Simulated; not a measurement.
# What HF and r²SCAN cost for C4H10GaN

C4H10GaN (SMILES [NH3+][GaH2-][CH]1C=CC1) has 16 atoms, and is taken here as neutral and with spin multiplicity 1. A run at the r²SCAN-D4/def2-SVP level (152 basis functions) needed 2.4 s, on 4 threads of an Arm Neoverse V1. Every run below took under ten seconds.

Neighbour distances include: Ga–N 2.18 Å, Ga–C 2.02 Å, C–C 1.33 to 1.56 Å, Ga–H 1.55 to 1.56 Å. Single points, run with an electronic-structure code. Each run used 4 threads of an Arm Neoverse V1.
- r²SCAN-D4 (def2-SVP, 152 functions; no search from other starts): 2.4 s; energy −2137.45238 hartree
- HF (STO-3G, 53 functions): 0.26 s; energy −2109.99814 hartree

No cost ratio is given, since the runs differ in settings.

The r²SCAN-D4/def2-SVP run was launched with `dft run input.yaml --threads 4 --pin off --max-ram 7830MiB --events-out events.jsonl --progress --plain --runs-dir runs`.

Times are wall-clock times, each measured once on a shared host, where other jobs can slow it. The times of the program are those of a development build of December 2026. Unless noted, its times include a search for a lower state from other starts. The results hold for the settings shown, and need not be converged.
